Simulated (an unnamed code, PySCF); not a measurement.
# C3H12N2Si at 4 levels of theory: results, times and hardware

C3H12N2Si (SMILES CN[Si](C)(C)N) has 18 atoms, and is taken here as neutral and with spin multiplicity 1. A run at the CCSD(T)/def2-SVP level (148 basis functions) finished in 26 s in the unnamed code, on 4 threads of an Arm Neoverse V1.

Neighbour distances include: Si–N 1.74 Å, Si–C 1.89 Å, C–N 1.45 Å, N–H 1.01 to 1.02 Å. Single points, computed with the unnamed code. Each run used 4 threads of an Arm Neoverse V1.

| Method | Basis | Energy (hartree) | Correlation energy (hartree) | Wall time | Notes |
| --- | --- | --- | --- | --- | --- |
| MP2 | def2-TZVPP (365 functions) | −519.69824 | −1.08872 | 8.4 s | 10 frozen orbitals |
| CCSD(T) | def2-SVP (148 functions) | −519.21466 | −0.97715 | 26 s | 10 frozen orbitals |

No ratio is drawn from the two times, since the runs differ in settings.

Another geometry was used too. Neighbour distances include: Si–N 1.73 to 1.74 Å, Si–C 1.90 to 1.91 Å, C–N 1.44 Å, N–H 1.01 Å. NMR calculation, run with PySCF 2.14.0 (with in-house routines). Settings: pcSseg-1 (169 functions); density fitting; PBE0. Result: mean C shielding 178.4 ppm, mean H shielding 31.03 ppm, HOMO–LUMO gap 7.39 eV.

Another geometry was used too. Neighbour distances include: Si–N 1.73 Å, Si–C 1.91 Å, C–N 1.44 Å, N–H 1.01 Å. Single point, computed with the unnamed code. Settings: def2-SVP (148 functions); no search from other starts. r²SCAN-D4 took 1.9 s on 4 threads of an Arm Neoverse V1. Result: energy −520.18186 hartree.

The CCSD(T)/def2-SVP run was launched with `dft run input.yaml --threads 4 --pin off --max-ram 7830MiB --events-out events.jsonl --progress --plain --runs-dir runs`.

Times are wall-clock times, each measured once on a host shared with other jobs, which makes it rough. The unnamed code was a development build of December 2026, and later builds may differ in speed. Unless noted, its times include a search for a lower state from other starts. The results hold for the settings shown, and need not be converged.
